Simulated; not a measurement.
# What PBE and CCSD(T) cost for CH3BiCl2

CH3BiCl2 has 7 atoms, and is taken here with a charge of +1 and with spin multiplicity 2. A run at the CCSD(T)/def2-SVP level (91 basis functions) finished in 2.7 min, on 1 thread of an Arm Neoverse V1.

Neighbour distances: Bi–Cl 2.44 Å, C–Bi 2.23 Å, C–H 1.09 Å. Single points, computed with an electronic-structure code. Settings: def2-SVP (91 functions); unrestricted; core potential. Each run used 1 thread of an Arm Neoverse V1.

| Method | Energy (hartree) | Correlation energy (hartree) | Wall time | Notes |
| --- | --- | --- | --- | --- |
| BLYP | −1174.30015 | – | 19 s |  |
| PBE | −1173.95468 | – | 20 s |  |
| r²SCAN | −1174.37387 | – | 51 s |  |
| HF | −1171.58015 | – | 21 s |  |
| B3LYP | −1174.45282 | – | 24 s |  |
| HSE06 | −1173.98017 | – | 27 s |  |
| PBE0 | −1173.99826 | – | 26 s |  |
| B2PLYP | −1173.67621 | – | 33 s | 15 frozen orbitals |
| MP2 | −1172.08336 | −0.50321 | 16 s | 15 frozen orbitals |
| RPA@PBE | −1172.39439 | −0.87459 | 39 s | 15 frozen orbitals |
| CCSD(T) | −1172.15281 | −0.57266 | 2.7 min | 15 frozen orbitals |

No ratio to PBE is drawn for the higher levels, because of different settings or searches for a lower state. MP2 gives 88 % of the correlation energy of CCSD(T).

The CCSD(T) run was launched with `dft run run.yaml --threads 1 --pin off --max-ram 2610MiB --events-out events.jsonl --progress --plain --runs-dir runs`.

Times are wall-clock times, each measured once on a shared host, where other jobs can slow it. The times of the program are those of a development build of December 2026. Unless noted, its times include a search for a lower state from other starts. Results belong to these settings; their convergence is not shown here.
